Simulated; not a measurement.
How long does r²SCAN take for C3H5Na?

C3H5Na has 9 atoms, and is taken here as neutral and with spin multiplicity 1. A run at the r²SCAN-D4/def2-SVP level (82 basis functions) finished in 1.5 s, on 2 threads of an Arm Neoverse V1. Every run below took under ten seconds.

Neighbour distances: Na–C 2.34 Å, C–C 1.19 Å, C–H 1.05 to 1.09 Å. No bond of normal length joins C2H2 and CH3Na, which come within 2.81 Å. Single points, computed with an electronic-structure code. Each run used 2 threads of an Arm Neoverse V1.

Method     Basis                    Energy (hartree)  Wall time  Notes
r²SCAN-D4  def2-SVP (82 functions)  −279.23267        1.5 s      no search from other starts
HF         STO-3G (29 functions)    −274.78216        0.10 s

No ratio is drawn from the two times, since the runs differ in settings.

The r²SCAN-D4/def2-SVP run was launched with:
    dft run input.yaml --threads 2 --pin off --max-ram 4350MiB --events-out events.jsonl --progress --plain --runs-dir runs

Times are wall-clock times, each measured once on a shared host, where other jobs can slow it. The program was a development build of December 2026, and later builds may differ in speed. Unless noted, its times include a search for a lower state from other starts. Results belong to these settings; their convergence is not shown here.
